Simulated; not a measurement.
# The cost of calculations on IrO2

IrO2 has 3 atoms, and is taken here with a charge of −1 and with spin multiplicity 3, which need not be its ground state. A run at the RPA@PBE/def2-TZVPD level (123 basis functions) needed 11 s, on 4 threads of an Arm Neoverse V1, building on an earlier run. Every run below took under a minute.

Neighbour distances: Ir–O 1.77 Å. Single points, computed with an electronic-structure code. Settings: def2-TZVPD (123 functions); unrestricted; no search from other starts; core potential; started from an earlier run. Each one ran with 4 threads of an Arm Neoverse V1.

| Method | Energy (hartree) | Correlation energy (hartree) | Wall time | Notes |
| --- | --- | --- | --- | --- |
| PBE-D4 | −254.79810 | – | 4.6 s |  |
| revPBE-D4 | −254.94455 | – | 4.2 s |  |
| B97M-V | −254.81116 | – | 49 s |  |
| r²SCAN-D4 | −254.86497 | – | 15 s |  |
| B3LYP-D4 | −254.91764 | – | 4.3 s |  |
| BHLYP-D4 | −254.62306 | – | 5.5 s |  |
| r²SCANh-D4 | −254.81702 | – | 14 s |  |
| MP2 | −254.11491 | −0.89135 | 4.9 s | 2 frozen orbitals |
| RPA@PBE | −254.48761 | −1.35715 | 11 s | 2 frozen orbitals |

No ratio to PBE-D4 is drawn for the higher levels, because of a start from an earlier run. The highest filled level lies above zero in at least one run, where the extra charge is then held only by the finite basis. ⟨S²⟩ of the unrestricted determinant reaches 2.84, against 2.00 for a pure spin state.

The RPA@PBE run was launched with `dft run in.yaml --threads 4 --pin off --events-out ev --progress --plain --max-ram 3916MiB`.

Each time is the wall time of a single run on a host shared with other jobs, which makes it rough. The program was a development build of December 2026, and later builds may differ in speed. The results hold for the settings shown, and need not be converged.
